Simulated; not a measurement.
# Si4H10O: results and run times by method

Si4H10O has 15 atoms, and is taken here as neutral and with spin multiplicity 1. A run at the CCSD(T)/def2-TZVPP level (339 basis functions) needed 4.0 s, on one NVIDIA H100 GPU and 4 threads of an AMD EPYC 7R13 (Zen 3).

Neighbour distances: Si–Si 2.34 to 2.35 Å, Si–O 1.67 Å, Si–H 1.49 Å, O–H 0.96 Å. The geometry need not be a minimum. Single points, run with an electronic-structure code. Each one ran with one NVIDIA H100 GPU and 4 threads of an AMD EPYC 7R13 (Zen 3).

| Method | Basis | Energy (hartree) | Correlation energy (hartree) | HOMO–LUMO gap (eV) | Wall time | Notes |
| --- | --- | --- | --- | --- | --- | --- |
| BLYP-D4 | def2-TZVPP (339 functions) | −1239.29263 | – | – | 2.1 s |  |
| PBE-D4 | def2-TZVPP (339 functions) | −1238.62518 | – | – | 1.7 s |  |
| B97M-V | def2-TZVPP (339 functions) | −1238.99419 | – | – | 2.8 s |  |
| r²SCAN-D4 | def2-TZVPP (339 functions) | −1239.16624 | – | – | 2.1 s |  |
| B3LYP-D4 | def2-TZVPP (339 functions) | −1239.42672 | – | – | 1.8 s |  |
| PBE0-D4 | def2-TZVPP (339 functions) | −1238.74689 | – | 6.42 | 1.8 s |  |
| ωB97M-V | def2-TZVPP (339 functions) | −1239.16913 | – | – | 3.0 s |  |
| PBE-QIDH | def2-TZVPP (339 functions) | −1238.38198 | – | – | 2.6 s | 21 frozen orbitals |
| MP2 | def2-QZVPP (637 functions) | −1237.36876 | −0.80507 | – | 3.6 s | 21 frozen orbitals |
| RPA@PBE | def2-TZVPP (339 functions) | −1237.83053 | −1.38887 | – | 3.0 s | 21 frozen orbitals |
| CCSD(T) | def2-TZVPP (339 functions) | −1237.38568 | −0.86150 | – | 4.0 s | 21 frozen orbitals |

No ratio to PBE-D4/def2-TZVPP is drawn for the higher levels, because of different settings or a GPU on a shared host.

The CCSD(T)/def2-TZVPP run was launched with `dft run in.yaml --threads 4 --pin off --events-out ev --progress --plain --max-ram 41984MiB --backend cuda --devices 0, --max-vram 37GiB`.

Each time is the wall time of a single run on a shared host, where other jobs can slow it. Other jobs may have used the GPU too. The times of the program are those of a development build of December 2026. Unless noted, its times include a search for a lower state from other starts. Results belong to these settings; their convergence is not shown here.
